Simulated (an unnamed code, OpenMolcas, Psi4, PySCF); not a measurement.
# SF2 at 17 levels of theory: results, times and hardware

SF2 has 3 atoms, and is taken here with a charge of +1 and with spin multiplicity 2. A run at the CCSD(T)/def2-TZVP level (99 basis functions) took 36 s in the unnamed code, on 1 thread of an Arm Neoverse V1.

Neighbour distances: S–F 1.59 Å. Single points, run with the unnamed code. Settings: unrestricted.

| Method | Basis | Energy (hartree) | Correlation energy (hartree) | Wall time | Hardware | Notes |
| --- | --- | --- | --- | --- | --- | --- |
| BLYP | def2-TZVP (99 functions) | −597.56795 | – | 5.7 s | 1 thread, Arm Neoverse V1 |  |
| PBE | def2-TZVP (99 functions) | −597.21941 | – | 6.0 s | 1 thread, Arm Neoverse V1 |  |
| r²SCAN | def2-TZVP (99 functions) | −597.45475 | – | 13 s | 1 thread, Arm Neoverse V1 |  |
| HF | def2-TZVP (99 functions) | −596.09722 | – | 3.3 s | 1 thread, Arm Neoverse V1 |  |
| B3LYP | def2-TZVP (99 functions) | −597.57316 | – | 7.8 s | 1 thread, Arm Neoverse V1 |  |
| HSE06 | def2-TZVP (99 functions) | −597.21498 | – | 8.7 s | 1 thread, Arm Neoverse V1 |  |
| PBE0 | def2-TZVP (99 functions) | −597.22945 | – | 8.1 s | 1 thread, Arm Neoverse V1 |  |
| B2PLYP | def2-TZVP (99 functions) | −597.32907 | – | 11 s | 1 thread, Arm Neoverse V1 | 7 frozen orbitals |
| MP2 | def2-TZVP (99 functions) | −596.74594 | −0.64872 | 3.3 s | 1 thread, Arm Neoverse V1 | 7 frozen orbitals |
| RPA@PBE | def2-TZVP (99 functions) | −597.05234 | −1.01687 | 11 s | 1 thread, Arm Neoverse V1 | 7 frozen orbitals |
| CCSD(T) | def2-TZVP (99 functions) | −596.78359 | −0.68637 | 36 s | 1 thread, Arm Neoverse V1 | 7 frozen orbitals |
| CCSDT | STO-3G (19 functions) | −589.03538 | −0.12266 | 0.84 s | 1 thread, Arm Neoverse V2 | 7 frozen orbitals |
| CCSDT(Q) | STO-3G (19 functions) | −589.03593 | −0.12321 | 2.7 s | 1 thread, Arm Neoverse V2 | 7 frozen orbitals |
| CCSDTQ | STO-3G (19 functions) | −589.03571 | −0.12299 | 67 s | 1 thread, Arm Neoverse V2 | 7 frozen orbitals |
| full CI | STO-3G (19 functions) | −589.03567 | – | 0.48 s | 1 thread, Arm Neoverse V2 | 7 frozen orbitals |

No ratio to PBE/def2-TZVP is drawn for the higher levels, because of different hardware or settings or searches for a lower state. MP2/def2-TZVP gives 95 % of the correlation energy of CCSD(T)/def2-TZVP.

The geometry is the same as above. Single points, run with Psi4 1.11. Settings: def2-TZVP (99 functions); unrestricted. Each one ran with 1 thread of an Intel Xeon at 2.5 GHz (Skylake/Cascade Lake).

| Method | Energy (hartree) | Correlation energy (hartree) | Notes |
| --- | --- | --- | --- |
| PBE | −597.21941 | – | also forces |
| r²SCAN | −597.45479 | – | also forces |
| HF | −596.09722 | – |  |
| B3LYP | −597.57316 | – |  |
| B2PLYP | −597.32909 | – | 7 frozen orbitals; density fitting for correlation |
| MP2 | −596.74594 | −0.64872 | 7 frozen orbitals |
| MP3 | −596.74374 | −0.64652 | 7 frozen orbitals |
| CCSD | −596.75739 | −0.66017 | 7 frozen orbitals |

MP2 gives 98 % of the correlation energy of CCSD.

The geometry is the same as above. Single points, computed with PySCF 2.14.0. Settings: def2-TZVP (99 functions); unrestricted. Hardware for each run: 1 thread of an Arm Neoverse V2.

| Method | Energy (hartree) | Correlation energy (hartree) | Notes |
| --- | --- | --- | --- |
| PBE | −597.21941 | – |  |
| r²SCAN | −597.45475 | – |  |
| B3LYP | −597.57316 | – |  |
| B2PLYP | −597.32907 | – | 7 frozen orbitals |
| CCSD(T) | −596.78359 | −0.68637 | 7 frozen orbitals |

The geometry is the same as above. Single points, computed with OpenMolcas 26.06. Settings: def2-TZVP (99 functions); unrestricted. Hardware for each run: 1 thread of an Arm Neoverse V1.

| Method | Energy (hartree) |
| --- | --- |
| PBE | −597.21941 |
| r²SCAN | −597.45475 |
| HF | −596.09722 |
| PBE0 | −597.22945 |

The CCSD(T)/def2-TZVP (unnamed code) run was launched with `dft run run.yaml --threads 1 --pin off --max-ram 3480MiB --events-out events.jsonl --progress --plain --runs-dir runs`.

Each time is the wall time of a single run on a host shared with other jobs, which makes it rough. The unnamed code was a development build of December 2026, and later builds may differ in speed. Unless noted, its times include a search for a lower state from other starts. The results hold for the settings shown, and need not be converged.
